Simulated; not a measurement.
# The cost of calculations on TiAl2

TiAl2 has 3 atoms, and is taken here as neutral and with spin multiplicity 3, which need not be its ground state. A run at the RPA@PBE/def2-TZVP level (119 basis functions) took 4.7 s, on 4 threads of an Arm Neoverse V1, building on an earlier run. Every run below took under a minute.

Neighbour distances: Ti–Al 2.67 Å, Al–Al 2.46 Å. Single points, run with an electronic-structure code. Settings: def2-TZVP (119 functions); unrestricted; no search from other starts; started from an earlier run. Each one ran with 4 threads of an Arm Neoverse V1.

| Method | Energy (hartree) | Correlation energy (hartree) | Wall time | Notes |
| --- | --- | --- | --- | --- |
| BLYP-D4 | −1334.26485 | – | 6.5 s |  |
| PBE-D4 | −1333.73542 | – | 6.5 s |  |
| r²SCAN-D4 | −1334.12624 | – | 30 s |  |
| BHLYP-D4 | −1334.18076 | – | 10 s |  |
| HSE06-D4 | −1333.76619 | – | 8.0 s |  |
| r²SCAN0-D4 | −1334.08973 | – | 42 s |  |
| PBE-QIDH | −1333.44181 | – | 52 s | 15 frozen orbitals |
| MP2 | −1332.53488 | −0.34271 | 3.1 s | 15 frozen orbitals |
| RPA@PBE | −1332.84368 | −0.78166 | 4.7 s | 15 frozen orbitals |

No ratio to PBE-D4 is drawn for the higher levels, because of a start from an earlier run. ⟨S²⟩ of the unrestricted determinant reaches 3.84, against 2.00 for a pure spin state.

The RPA@PBE run was launched with `dft run in.yaml --threads 4 --pin off --events-out ev --progress --plain --max-ram 3916MiB`.

Times are wall-clock times, each measured once on a host shared with other jobs, which makes it rough. The program was a development build of December 2026, and later builds may differ in speed. Results belong to these settings; their convergence is not shown here.
